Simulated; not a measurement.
# CH4MoO2S2 at 11 levels of theory: results, times and hardware

CH4MoO2S2 (SMILES C[O][Mo]([OH])(=[S])=[S]) has 10 atoms, and is taken here as neutral and with spin multiplicity 1. A run at the CCSD(T)/def2-SVP level (129 basis functions) finished in 34 s, on 4 threads of an Arm Neoverse V1. Every run below took under a minute.

Neighbour distances include: Mo–S 2.10 to 2.11 Å, Mo–O 1.83 to 1.86 Å, C–O 1.40 Å, O–H 0.96 Å. Single points, computed with an electronic-structure code. Settings: core potential. Each run used 4 threads of an Arm Neoverse V1.

| Method | Basis | Energy (hartree) | Correlation energy (hartree) | HOMO–LUMO gap (eV) | Dipole (D) | Wall time | Notes |
| --- | --- | --- | --- | --- | --- | --- | --- |
| BLYP-D4 | def2-TZVPP (289 functions) | −1055.81946 | – | 2.48 | – | 4.6 s |  |
| revPBE-D4 | def2-TZVPP (289 functions) | −1055.73708 | – | 2.52 | – | 4.6 s |  |
| B97M-V | def2-TZVPP (289 functions) | −1055.59791 | – | 2.86 | – | 22 s |  |
| r²SCAN-D4 | def2-TZVPP (289 functions) | −1055.74197 | – | 2.76 | 2.65 | 12 s | also forces |
| HSE06-D4 | def2-TZVPP (289 functions) | −1055.31428 | – | 3.47 | – | 8.0 s |  |
| PBE0-D4 | def2-TZVPP (289 functions) | −1055.33795 | – | 4.23 | – | 7.5 s |  |
| r²SCANh-D4 | def2-TZVPP (289 functions) | −1055.69246 | – | 3.41 | – | 14 s |  |
| PBE-QIDH | def2-TZVPP (289 functions) | −1055.07527 | – | – | – | 15 s | 13 frozen orbitals |
| MP2 | def2-TZVPP (289 functions) | −1054.33300 | −1.63430 | – | – | 12 s | 13 frozen orbitals |
| RPA@PBE | def2-TZVPP (289 functions) | −1054.98119 | −2.38000 | – | – | 13 s | 13 frozen orbitals |
| CCSD(T) | def2-SVP (129 functions) | −1053.42672 | −1.26839 | – | – | 34 s | 13 frozen orbitals |

On like hardware and at like settings, PBE-QIDH/def2-TZVPP took about 3.3 times as long as BLYP-D4/def2-TZVPP, MP2/def2-TZVPP about 2.6 times and RPA@PBE/def2-TZVPP about 2.7 times. No ratio to BLYP-D4/def2-TZVPP is drawn for r²SCAN-D4/def2-TZVPP or CCSD(T)/def2-SVP, since the runs differ in settings.

The CCSD(T)/def2-SVP run was launched with `dft run in.yaml --threads 4 --pin off --events-out ev --progress --plain --max-ram 11315MiB`.

Times are wall-clock times, each measured once on a shared host, where other jobs can slow it. The times of the program are those of a development build of December 2026. Unless noted, its times include a search for a lower state from other starts. The results hold for the settings shown, and need not be converged.
